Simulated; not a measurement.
# Timings for GeSbH2O: HF and r²SCAN

GeSbH2O (SMILES [O]=[GeH][SbH]) has 5 atoms, and is taken here as neutral and with spin multiplicity 2. A run at the r²SCAN-D4/def2-SVP level (82 basis functions) needed 1.9 s, on 1 thread of an AMD EPYC 9R45 (Zen 5). Every run below took under ten seconds.

Neighbour distances: Ge–Sb 2.64 Å, Ge–O 1.59 Å, Sb–H 1.73 Å, Ge–H 1.62 Å. Single points, run with an electronic-structure code. Settings: unrestricted. Each one ran with 1 thread of an AMD EPYC 9R45 (Zen 5).

| Method | Basis | Energy (hartree) | Wall time | Notes |
| --- | --- | --- | --- | --- |
| r²SCAN-D4 | def2-SVP (82 functions) | −2393.35929 | 1.9 s | no search from other starts; core potential |
| HF | STO-3G (52 functions) | −8378.08078 | 2.8 s |  |

No cost ratio is given, since the runs differ in settings. ⟨S²⟩ of the unrestricted determinant reaches 1.42, against 0.75 for a pure spin state.

The r²SCAN-D4/def2-SVP run was launched with `dft run input.yaml --threads 1 --pin off --max-ram 2610MiB --events-out events.jsonl --progress --plain --runs-dir runs`.

Times are wall-clock times, each measured once on a host shared with other jobs, which makes it rough. The program was a development build of December 2026, and later builds may differ in speed. Unless noted, its times include a search for a lower state from other starts. Results belong to these settings; their convergence is not shown here.
